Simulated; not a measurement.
# The cost of calculations on C5H8BN

C5H8BN (SMILES [NH2+]=C1C=CC2[BH2-]C12) has 15 atoms, and is taken here as neutral and with spin multiplicity 1. A run at the CCSD(T)/def2-SVP level (138 basis functions) finished in 86 s, on 2 threads of an Intel Xeon at 2.5 GHz (Skylake/Cascade Lake). Every run below took under five minutes.

Neighbour distances include: C–N 1.35 Å, C–C 1.38 to 1.48 Å, B–C 1.68 to 1.72 Å, N–H 1.01 Å. Single points, computed with an electronic-structure code. Each run used 2 threads of an Intel Xeon at 2.5 GHz (Skylake/Cascade Lake).
- MP2 (def2-TZVPP, 329 functions; 7 frozen orbitals): 44 s; energy −274.30585 hartree, correlation energy −1.13008 hartree
- CCSD(T) (def2-SVP, 138 functions; 7 frozen orbitals): 86 s; energy −273.89633 hartree, correlation energy −1.01925 hartree

No cost ratio is given, since the runs differ in settings.

Another geometry was used too. Neighbour distances include: C–N 1.36 Å, C–C 1.38 to 1.48 Å, B–C 1.68 to 1.69 Å, N–H 1.01 Å. Single point, run with an electronic-structure code. Settings: def2-SVP (138 functions); no search from other starts. r²SCAN-D4 took 12 s on 2 threads of an Intel Xeon at 2.5 GHz (Skylake/Cascade Lake). Result: energy −274.54614 hartree, HOMO–LUMO gap 3.65 eV.

The CCSD(T)/def2-SVP run was launched with `dft run input.yaml --threads 2 --pin off --max-ram 5220MiB --events-out events.jsonl --progress --plain --runs-dir runs`.

Times are wall-clock times, each measured once on a shared host, where other jobs can slow it. The times of the program are those of a development build of December 2026. Unless noted, its times include a search for a lower state from other starts. The results hold for the settings shown, and need not be converged.
